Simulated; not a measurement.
# How long does HSE06 take for MgCd2Se3?

The system is a crystal of composition MgCd2Se3. A run at the HSE06 level (6 atoms, 6×6×2 k mesh) finished in 2.4 min, on 4 threads of an Arm Neoverse V1. Every run below took under five minutes.

Cell: 6 atoms, space group P-3m1, edges of 3.975, 3.975 and 9.735 Å, angles of 90°, 90° and 120°, 22.20 Å³ per atom. Single points with forces, stress and bands on a path, computed with an electronic-structure code. Settings: no spin polarisation. Each run used 4 threads of an Arm Neoverse V1.

| Method | Basis | k mesh | Gap (eV) | Pressure (GPa) | Largest force (eV/Å) | Wall time | Notes |
| --- | --- | --- | --- | --- | --- | --- | --- |
| PBE | PAW, 420 eV | 12×12×4 | 0.20 | 1.6 | 0.048 | 12 s | also fields on a grid |
| r²SCAN | PAW, 500 eV | 12×12×4 | 0.71 | 0.0 | 0.001 | 22 s |  |
| HSE06 | PAW, 420 eV | 6×6×2 | 1.02 | −0.1 | 0.015 | 2.4 min |  |
| PBE0 | PAW, 420 eV | 6×6×2 | 1.67 | −0.1 | 0.016 | 2.4 min |  |

No ratio to PBE is drawn for r²SCAN, HSE06 or PBE0, since the runs differ in settings.

Starting cell: 6 atoms, space group P-3m1, edges of 4.007, 4.007 and 9.817 Å, angles of 90°, 90° and 120°, 22.75 Å³ per atom. Relaxation of cell and atoms, computed with an electronic-structure code. Settings: plane waves to 500 eV with PAW; a 6×6×2 k mesh; no spin polarisation. r²SCAN took 23 s on 4 threads of an Arm Neoverse V1. Result: relaxed volume 22.20 Å³/atom, gap 0.71 eV.

The HSE06 run was launched with `dft run input.yaml --threads 4 --pin off --max-ram 5529MiB --backend cpu --events-out ev --progress --plain --runs-dir out`.

Times are wall-clock times, each measured once on a shared host, where other jobs can slow it. The times of the program are those of a development build of December 2026. Gaps are read on the k mesh, which can miss the band edges. The results hold for the settings shown, and need not be converged.
